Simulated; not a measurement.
What PBE and r²SCAN cost for PtTlN

The system is a crystal of composition PtTlN. A run at the r²SCAN level (6 atoms, 10×10×4 k mesh) needed 74 s, on 1 thread of an Arm Neoverse V1.

Cell: 6 atoms, space group Cmcm, edges of 4.800, 4.800 and 8.688 Å, angles of 90°, 90° and 135°, 23.59 Å³ per atom. Single points with forces and stress, run with an electronic-structure code. Settings: a 10×10×4 k mesh; no spin polarisation. Hardware for each run: 1 thread of an Arm Neoverse V1.

Method  Basis        Gap (eV)  Pressure (GPa)  Wall time  Notes
PBE     PAW, 420 eV  none      0.0             2.7 min    also bands on a path, DOS, Bader charges and populations
r²SCAN  PAW, 500 eV  none      −2.2            74 s

No cost ratio is given, since the runs differ in settings.

The r²SCAN run was launched with:
    dft run input.yaml --threads 1 --pin off --max-ram 2560MiB --backend cpu --events-out ev --progress --plain --runs-dir out

Each time is the wall time of a single run on a host shared with other jobs, which makes it rough. The times of the program are those of a development build of December 2026. The results hold for the settings shown, and need not be converged.
